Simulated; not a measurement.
How long does HSE06 take for Li7Nb8O23F?

The system is a supercell of composition Li7Nb8O23F with a charge of −1 per cell. A run at the HSE06 level (39 atoms, 1×1×1 shifted k mesh) took 2.1 min, on 8 threads of an Arm Neoverse V1, building on an earlier run.

Cell: 39 atoms, edges of 5.550, 11.101 and 11.101 Å, angles of 55.7°, 11.18 Å³ per atom. Single points with forces, run with an electronic-structure code. Settings: a 1×1×1 shifted k mesh; spin-polarised; total moment held. Each run used 8 threads of an Arm Neoverse V1.

Method  Basis                         Gap (eV)  Largest force (eV/Å)  Net moment (μB)  Wall time  Notes
PBE     PAW (an earlier set), 550 eV  0.28      0.040                 1.00             11 s
r²SCAN  PAW (an earlier set), 500 eV  0.44      0.273                 1.00             24 s
HSE06   PAW (an earlier set), 420 eV  0.95      0.907                 1.00             2.1 min    started from an earlier run; also populations, field gradients and analysis of states

No ratio to PBE is drawn for r²SCAN or HSE06, since the runs differ in settings. At one k point in this cell, the results of HSE06 may be off.

The HSE06 run was launched with:
    dft run input.yaml --threads 8 --pin off --max-ram 19783MiB --backend cpu --events-out ev --progress --plain --runs-dir out

Times are wall-clock times, each measured once on a shared host, where other jobs can slow it. The times of the program are those of a development build of December 2026. With spin, its times can include a search for a lower state. Gaps lie between the cell's highest filled and lowest empty level on the k mesh. The 1×1×1 mesh is coarse, and a denser one would cost more. The results hold for the settings shown, and need not be converged.
